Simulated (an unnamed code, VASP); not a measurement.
B4Sb3As at 4 levels of theory: results, times and hardware

The system is a crystal of composition B4Sb3As. A run at the HSE06 level (8 atoms, 4×4×4 k mesh) needed 39 s in the unnamed code, on 4 threads of an AMD EPYC 9R45 (Zen 5).

Cell: 8 atoms, space group P-43m, edges of 5.136 Å, angles of 90°, 16.94 Å³ per atom. Single points with forces, stress and bands on a path, computed with the unnamed code. Settings: no spin polarisation. Hardware for each run: 4 threads of an AMD EPYC 9R45 (Zen 5).

Method  Basis        k mesh  Gap (eV)  Pressure (GPa)  Largest force (eV/Å)  Wall time  Notes
PBE     PAW, 420 eV  6×6×6   0.81      1.5             0.026                 2.3 s
r²SCAN  PAW, 500 eV  6×6×6   0.93      0.0             0.001                 2.8 s      also fields on a grid
HSE06   PAW, 420 eV  4×4×4   1.36      −1.4            0.017                 39 s
PBE0    PAW, 420 eV  4×4×4   2.02      −1.5            0.021                 39 s       also fields on a grid

No ratio to PBE is drawn for r²SCAN, HSE06 or PBE0, since the runs differ in settings.

Starting cell: 8 atoms, space group P-43m, edges of 5.159 Å, angles of 90°, 17.17 Å³ per atom. Relaxation of cell and atoms, run with VASP 6.6.1. Settings: plane waves to 550 eV with PAW (As, B, Sb); a 4×4×4 k mesh; no spin polarisation; r²SCAN with 1 MPI rank on an AMD EPYC (Zen 5). Result: relaxed volume 17.00 Å³/atom, gap 0.97 eV.

r²SCAN includes a first relaxation with PBE.

The HSE06 run was launched with:
    dft run input.yaml --threads 4 --pin off --max-ram 6451MiB --backend cpu --events-out ev --progress --plain --runs-dir out

Each time is the wall time of a single run on a host shared with other jobs, which makes it rough. The times of the unnamed code are those of a development build of December 2026. Gaps are read on the k mesh, which can miss the band edges. The results hold for the settings shown, and need not be converged.
